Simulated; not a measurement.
# Ga15CN16 at 3 levels of theory: results, times and hardware

The system is a supercell of composition Ga15CN16 with a charge of +1 per cell. A run at the HSE06 level (32 atoms, 1×1×1 shifted k mesh) took 18 s, on 8 threads of an Intel Xeon 6975P-C (Granite Rapids), building on an earlier run. Every run below took under a minute.

Cell: 32 atoms, edges of 6.437, 6.437 and 10.487 Å, angles of 90°, 90° and 120°, 11.76 Å³ per atom. Single points with forces, computed with an electronic-structure code. Settings: a 1×1×1 shifted k mesh; no spin polarisation. Each run used 8 threads of an Intel Xeon 6975P-C (Granite Rapids).
- PBE (plane waves to 550 eV with PAW (an earlier set)): 2.6 s; gap 3.22 eV, largest force 0.024 eV/Å
- r²SCAN (plane waves to 500 eV with PAW (an earlier set)): 3.0 s; gap 3.60 eV, largest force 0.233 eV/Å
- HSE06 (plane waves to 420 eV with PAW (an earlier set); started from an earlier run; also populations and analysis of states): 18 s; gap 4.53 eV, largest force 0.235 eV/Å

No ratio to PBE is drawn for r²SCAN or HSE06, since the runs differ in settings. At one k point in this cell, the results of HSE06 may be off.

The HSE06 run was launched with `dft run input.yaml --threads 8 --pin off --max-ram 18841MiB --backend cpu --events-out ev --progress --plain --runs-dir out`.

Each time is the wall time of a single run on a host shared with other jobs, which makes it rough. The times of the program are those of a development build of December 2026. Gaps lie between the cell's highest filled and lowest empty level on the k mesh. The 1×1×1 mesh is coarse, and a denser one would cost more. Results belong to these settings; their convergence is not shown here.
